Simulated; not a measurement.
# La8Ga3Al5O24: results and run times by method

The system is a periodic cell of composition La8Ga3Al5O24. A run at the r²SCAN level (40 atoms, 1×1×1 shifted k mesh) took 2.9 s, on one NVIDIA GB300 GPU and 8 threads of an Arm Neoverse V2. Every run below took under a minute.

Cell: 40 atoms, edges of 7.638 Å, angles of 90°, 11.14 Å³ per atom. Single point with forces, populations and analysis of states, computed with an electronic-structure code. Settings: plane waves to 500 eV with PAW; a 1×1×1 shifted k mesh; no spin polarisation; symmetry off. r²SCAN took 2.9 s on one NVIDIA GB300 GPU and 8 threads of an Arm Neoverse V2. Result: gap 5.13 eV, largest force 0.142 eV/Å.

Starting cell: 40 atoms, edges of 7.614 Å, angles of 90°, 11.04 Å³ per atom. Relaxation of the atoms and part of the cell, computed with an electronic-structure code. Further output: populations. Settings: plane waves to 420 eV with PAW; a 1×1×1 shifted k mesh; no spin polarisation; symmetry off. PBEsol took 11 s on one NVIDIA GB300 GPU and 8 threads of an Arm Neoverse V2. Result: relaxed volume 11.14 Å³/atom, gap 4.52 eV.

The r²SCAN run was launched with `dft run in.yaml --threads 8 --pin off --max-ram 118750MiB --runs-dir r --events-out ev --progress --plain --backend cuda --devices 0,`.

Times are wall-clock times, each measured once on a host shared with other jobs, which makes it rough. Other jobs may have used the GPU too. The times of the program are those of a development build of December 2026. Gaps are read on the k mesh, which can miss the band edges. The 1×1×1 mesh is coarse, and a denser one would cost more. The results hold for the settings shown, and need not be converged.
